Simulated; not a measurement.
# C12H36Si5: results and run times by method

C12H36Si5 (SMILES C[Si](C)(C)[Si](C)(C)[Si](C)(C)[Si](C)(C)[Si](C)(C)C) has 53 atoms, and is taken here as neutral and with spin multiplicity 3, which need not be its ground state. A run at the PBE0-D4/def2-TZVP level (773 basis functions) took 14 s, on one NVIDIA H100 GPU and 2 threads of an AMD EPYC 7R13 (Zen 3). Every run below took under a minute.

Neighbour distances: Si–Si 2.36 Å, Si–C 1.90 to 1.91 Å, C–H 1.11 Å. Single points, run with an electronic-structure code. Settings: def2-TZVP (773 functions); unrestricted; no search from other starts; density fitting. Each run used one NVIDIA H100 GPU and 2 threads of an AMD EPYC 7R13 (Zen 3).

| Method | Energy (hartree) | Wall time | Notes |
| --- | --- | --- | --- |
| PBE-D4 | −1925.25165 | 16 s | started from an earlier run |
| PBE0-D4 | −1925.47605 | 14 s |  |

No ratio is drawn from the two times, since the runs differ in settings.

The PBE0-D4 run was launched with `dft run in.yaml --threads 2 --pin off --events-out ev --progress --plain --max-ram 32768MiB --backend cuda --devices 0, --max-vram 18GiB`.

Times are wall-clock times, each measured once on a shared host, where other jobs can slow it. Other jobs may have used the GPU too. The program was a development build of December 2026, and later builds may differ in speed. Results belong to these settings; their convergence is not shown here.
